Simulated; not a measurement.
# The cost of calculations on CH6SSi

CH6SSi has 9 atoms, and is taken here with a charge of −1 and with spin multiplicity 2. A run at the PBE0-D4/def2-TZVPD level (180 basis functions) took 9.0 s, on 4 threads of an Arm Neoverse N1, building on an earlier run. Every run below took under a minute.

Neighbour distances: Si–S 2.14 Å, C–S 1.83 Å, Si–H 1.49 to 1.50 Å, C–H 1.10 Å. Single points, run with an electronic-structure code. Settings: def2-TZVPD (180 functions); unrestricted; no search from other starts; started from an earlier run. Each one ran with 4 threads of an Arm Neoverse N1.

| Method | Energy (hartree) | Wall time |
| --- | --- | --- |
| PBE-D4 | −729.04159 | 11 s |
| r²SCAN-D4 | −729.33534 | 22 s |
| PBE0-D4 | −729.10763 | 9.0 s |

No ratio to PBE-D4 is drawn for r²SCAN-D4 or PBE0-D4, because of a start from an earlier run. The highest filled level lies above zero in at least one run, where the extra charge is then held only by the finite basis.

The PBE0-D4 run was launched with `dft run in.yaml --threads 4 --pin off --events-out ev --progress --plain --max-ram 3916MiB`.

Times are wall-clock times, each measured once on a host shared with other jobs, which makes it rough. The times of the program are those of a development build of December 2026. The results hold for the settings shown, and need not be converged.
